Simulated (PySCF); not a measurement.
# C6H11NSi at 2 levels of theory: results, times and hardware

C6H11NSi (SMILES N#C[SiH]1CCCCC1) has 19 atoms, and is taken here as neutral and with spin multiplicity 1. An NMR calculation at the PBE0/pcSseg-1 level (198 basis functions) finished in 31 s in PySCF, on 1 thread of an Intel Xeon Platinum 8581C (Emerald Rapids).

Neighbour distances include: Si–C 1.87 to 1.90 Å, C–N 1.15 Å, C–C 1.53 Å, Si–H 1.47 Å. NMR calculation, run with PySCF 2.14.0 (with in-house routines). Settings: pcSseg-1 (198 functions); density fitting; continuum solvent, water. PBE0 took 31 s on 1 thread of an Intel Xeon Platinum 8581C (Emerald Rapids). Result: mean C shielding 145.8 ppm, mean H shielding 29.89 ppm, HOMO–LUMO gap 7.73 eV.

Another geometry was used too. Neighbour distances include: Si–C 1.86 to 1.90 Å, C–N 1.16 Å, C–C 1.53 to 1.55 Å, Si–H 1.45 Å. Single point, computed with PySCF 2.14.0 (with in-house routines). Settings: 6-31+G* (170 functions); density fitting; continuum solvent, dimethylsulfoxide. r²SCAN took 28 s on 1 thread of an Intel Xeon Platinum 8259CL (Cascade Lake). Result: energy −579.30341 hartree, HOMO–LUMO gap 5.76 eV, dipole 5.60 D.

Each time is the wall time of a single run on a host shared with other jobs, which makes it rough. The results hold for the settings shown, and need not be converged.
